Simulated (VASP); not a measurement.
# How long does r²SCAN take for Ta4H3?

The system is a crystal of composition Ta4H3. A run at the r²SCAN level (14 atoms, 6×6×6 k mesh) needed 9.2 min in VASP, with 1 MPI rank on an Intel Xeon. Every run below took under ten minutes.

Cell: 14 atoms, space group I-43d, edges of 5.937 Å, angles of 109.5°, 11.51 Å³ per atom. Single points with forces, stress and fields on a grid, run with VASP 6.6.1. Settings: a 6×6×6 k mesh; no spin polarisation. Each run used 1 MPI rank on an Intel Xeon.
- PBE (plane waves to 520 eV with PAW (H, Ta_pv)): 3.2 min; no gap, pressure 0.2 GPa, largest force 0.008 eV/Å
- r²SCAN (plane waves to 550 eV with PAW (H, Ta_pv)): 9.2 min; no gap, pressure −2.5 GPa, largest force 0.073 eV/Å

No ratio is drawn from the two times, since the runs differ in settings. The time of r²SCAN includes a first step with PBE, which took 2.1 min.

Each step of the r²SCAN run was launched with `mpirun -np 1 vasp_std > vasp.out`.

Each time is the wall time of a single run on a host shared with other jobs, which makes it rough. The results hold for the settings shown, and need not be converged.
